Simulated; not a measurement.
# The cost of calculations on CH8OSSi2

CH8OSSi2 has 13 atoms, and is taken here as neutral and with spin multiplicity 1. A geometry optimisation at the PBE0-D4/def2-SVP level (122 basis functions) finished in 1.8 min, on 2 threads of an Arm Neoverse N1. Every run below took under five minutes.

Neighbour distances at the start include: Si–S 2.12 Å, Si–O 1.61 Å, Si–C 1.98 Å, C–O 1.42 Å. Geometry optimisations, computed with an electronic-structure code.
- revPBE (cc-pVDZ, 122 functions): 24 s on 2 threads of an Intel Xeon Platinum 8488C (Sapphire Rapids); energy −1095.11730 hartree, dipole 2.14 D
- PBE0-D4 (def2-SVP, 122 functions): 1.8 min on 2 threads of an Arm Neoverse N1; energy −1094.45494 hartree, dipole 2.27 D

No cost ratio is given, since the runs differ in hardware and settings.

The PBE0-D4/def2-SVP run was launched with `dft run input.yaml --threads 2 --pin off --max-ram 3072MiB --backend cpu --events-out ev --progress --plain --runs-dir out`.

Each time is the wall time of a single run on a shared host, where other jobs can slow it. The times of the program are those of a development build of December 2026. Unless noted, its times include a search for a lower state from other starts. The results hold for the settings shown, and need not be converged.
